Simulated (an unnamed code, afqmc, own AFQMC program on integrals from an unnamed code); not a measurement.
# HCl2: results and run times by method

HCl2 has 3 atoms, and is taken here as neutral and with spin multiplicity 2. A run at the CCSDT(Q)/cc-pVTZ level (82 basis functions) needed 25 s in the unnamed code, on one NVIDIA H100 GPU and 1 thread of an AMD EPYC 7R13 (Zen 3).

Neighbour distances: Cl–H 1.28 Å. No bond of normal length joins HCl and Cl, which come within 2.06 Å. The geometry need not be a minimum. Single points, computed with the unnamed code.

| Method | Basis | Energy (hartree) | Correlation energy (hartree) | Wall time | Hardware | Notes |
| --- | --- | --- | --- | --- | --- | --- |
| PBE | cc-pVTZ (82 functions) | −920.60352 | – | 8.5 s | 1 thread, AMD EPYC 7R13 (Zen 3) | unrestricted |
| r²SCAN | cc-pVTZ (82 functions) | −920.91658 | – | 18 s | 1 thread, AMD EPYC 7R13 (Zen 3) | unrestricted |
| HF | cc-pVTZ (82 functions) | −919.58383 | – | 4.0 s | 1 thread, AMD EPYC 7R13 (Zen 3) | unrestricted |
| B3LYP | cc-pVTZ (82 functions) | −921.01549 | – | 6.5 s | 1 thread, AMD EPYC 7R13 (Zen 3) | unrestricted |
| PBE0 | cc-pVTZ (82 functions) | −920.67641 | – | 3.8 s | 1 thread, AMD EPYC 7R13 (Zen 3) | unrestricted |
| ωB97M-V | cc-pVTZ (82 functions) | −920.92866 | – | 20 s | 1 thread, AMD EPYC 7R13 (Zen 3) | unrestricted |
| B2PLYP | cc-pVTZ (82 functions) | −920.72165 | – | 3.6 s | 1 thread, AMD EPYC 7R13 (Zen 3) | 10 frozen orbitals; unrestricted |
| MP2 | cc-pVDZ (41 functions) | −919.81252 | −0.26030 | 1.0 s | 1 thread, Arm Neoverse V2 | 10 frozen orbitals; unrestricted |
| RPA@PBE | cc-pVTZ (82 functions) | −920.20166 | −0.66766 | 11 s | 1 thread, AMD EPYC 7R13 (Zen 3) | 10 frozen orbitals; unrestricted |
| SC-NEVPT2(3,3) | cc-pVDZ (41 functions) | −919.81267 | – | 2.5 s | 1 thread, Arm Neoverse V2 | frozen core; restricted open-shell |
| CCSD(T) | cc-pVTZ (82 functions) | −920.00586 | −0.42201 | 26 s | 1 thread, AMD EPYC 7R13 (Zen 3) | 10 frozen orbitals; unrestricted |
| CCSD(T) | def2-QZVPP (170 functions) | −920.05742 | −0.46408 | 9.0 s | 1 × NVIDIA H100 + 1 thread, AMD EPYC 7R13 (Zen 3) | 10 frozen orbitals; unrestricted |
| CCSDT | 6-31G* (40 functions) | −919.77626 | −0.28129 | 69 s | 1 thread, Arm Neoverse V2 | 10 frozen orbitals; restricted open-shell; also forces |
| CCSDT(Q) | cc-pVTZ (82 functions) | −920.00748 | −0.42363 | 25 s | 1 × NVIDIA H100 + 1 thread, AMD EPYC 7R13 (Zen 3) | 10 frozen orbitals; unrestricted |

No ratio to PBE/cc-pVTZ is drawn for the higher levels, because of different hardware or settings or searches for a lower state. CCSDT(Q)/cc-pVTZ lies 1.62 millihartree below CCSD(T)/cc-pVTZ.

The geometry is the same as above. Single point, run with afqmc (an in-house AFQMC program). Settings: cc-pVTZ (82 functions); unrestricted; 15 correlated electrons; integrals made beforehand. AFQMC/CISD (phaseless, with the CISD trial state; statistical error 0.21 millihartree) result: energy −920.00691 hartree.

The CCSDT(Q)/cc-pVTZ run was launched with `dft run in.yaml --threads 1 --pin off --events-out ev --progress --plain --max-ram 16896MiB --backend cuda --devices 0, --max-vram 18GiB`.

Each time is the wall time of a single run on a host shared with other jobs, which makes it rough. Other jobs may have used the GPU too. The unnamed code was a development build of December 2026, and later builds may differ in speed. Unless noted, its times include a search for a lower state from other starts. Results belong to these settings; their convergence is not shown here.
